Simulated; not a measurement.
# The cost of calculations on Ge2S4

Ge2S4 has 6 atoms, and is taken here as neutral and with spin multiplicity 1. A run at the PBE0-D4/def2-TZVPD level (292 basis functions) needed 21 s, on 4 threads of an Arm Neoverse V1.

Neighbour distances: Ge–S 2.27 to 2.41 Å, S–S 2.02 Å. Single points, computed with an electronic-structure code. Settings: def2-TZVPD (292 functions); no search from other starts. Each one ran with 4 threads of an Arm Neoverse V1.

| Method | Energy (hartree) | HOMO–LUMO gap (eV) | Wall time | Notes |
| --- | --- | --- | --- | --- |
| PBE-D4 | −5745.64861 | 0.09 | 6.0 s | started from an earlier run |
| PBE0-D4 | −5745.83945 | 1.17 | 21 s |  |
| r²SCANh-D4 | −5746.75905 | 0.58 | 22 s | started from an earlier run |

No ratio to PBE-D4 is drawn for PBE0-D4 or r²SCANh-D4, because of different settings or a start from an earlier run.

The PBE0-D4 run was launched with `dft run in.yaml --threads 4 --pin off --events-out ev --progress --plain --max-ram 4787MiB`.

Times are wall-clock times, each measured once on a shared host, where other jobs can slow it. The program was a development build of December 2026, and later builds may differ in speed. Results belong to these settings; their convergence is not shown here.
